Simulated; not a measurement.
# CH5InSi2 at 2 levels of theory: results, times and hardware

CH5InSi2 has 9 atoms, and is taken here as neutral and with spin multiplicity 1. A run at the r²SCAN-D4/def2-SVP level (101 basis functions) finished in 1.8 s, on 2 threads of an Intel Xeon Platinum 8375C (Ice Lake). Every run below took under ten seconds.

Neighbour distances include: In–Si 2.81 to 2.83 Å, Si–C 1.92 to 1.93 Å, In–H 2.10 Å, Si–H 1.52 Å. Single points, computed with an electronic-structure code. Each run used 2 threads of an Intel Xeon Platinum 8375C (Ice Lake).

| Method | Basis | Energy (hartree) | HOMO–LUMO gap (eV) | Wall time | Notes |
| --- | --- | --- | --- | --- | --- |
| r²SCAN-D4 | def2-SVP (101 functions) | −809.92912 | 2.50 | 1.8 s | no search from other starts; core potential |
| HF | STO-3G (55 functions) | −6294.24604 | – | 0.58 s |  |

No cost ratio is given, since the runs differ in settings.

The r²SCAN-D4/def2-SVP run was launched with `dft run input.yaml --threads 2 --pin off --max-ram 4350MiB --events-out events.jsonl --progress --plain --runs-dir runs`.

Each time is the wall time of a single run on a host shared with other jobs, which makes it rough. The times of the program are those of a development build of December 2026. Unless noted, its times include a search for a lower state from other starts. Results belong to these settings; their convergence is not shown here.
